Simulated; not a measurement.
# How long does r²SCAN take for Sr3Cr2O8?

The system is a crystal of composition Sr3Cr2O8. A run at the r²SCAN level (13 atoms, 5×5×5 k mesh) needed 9.3 s, on 4 threads of an AMD EPYC 9R14 (Zen 4).

Cell: 13 atoms, space group R-3m, edges of 7.466 Å, angles of 43.7°, 13.89 Å³ per atom. Single points with forces and stress, run with an electronic-structure code. Settings: a 5×5×5 k mesh; no spin polarisation. Hardware for each run: 4 threads of an AMD EPYC 9R14 (Zen 4).
- PBE (plane waves to 420 eV with PAW (an earlier set)): 4.0 s; no gap, pressure −0.4 GPa, largest force 2.134 eV/Å
- r²SCAN (plane waves to 500 eV with PAW (an earlier set)): 9.3 s; no gap, pressure −4.2 GPa, largest force 2.228 eV/Å

No cost ratio is given, since the runs differ in settings. The forces show that the atoms are well away from equilibrium.

Starting cell: 13 atoms, space group R-3m, edges of 7.491 Å, angles of 44.1°, 14.23 Å³ per atom. Relaxation at fixed volume, computed with an electronic-structure code. Further output: populations. Settings: plane waves to 500 eV with PAW; an 8×8×8 k mesh; spin-polarised. r²SCAN took 5.1 min on 8 threads of an Arm Neoverse V1. Result: no gap, net moment 2.00 μB.

The r²SCAN (single point) run was launched with `dft run input.yaml --threads 4 --pin off --max-ram 10240MiB --backend cpu --events-out ev --progress --plain --runs-dir out`.

Times are wall-clock times, each measured once on a shared host, where other jobs can slow it. The times of the program are those of a development build of December 2026. With spin, its times can include a search for a lower state. Results belong to these settings; their convergence is not shown here.
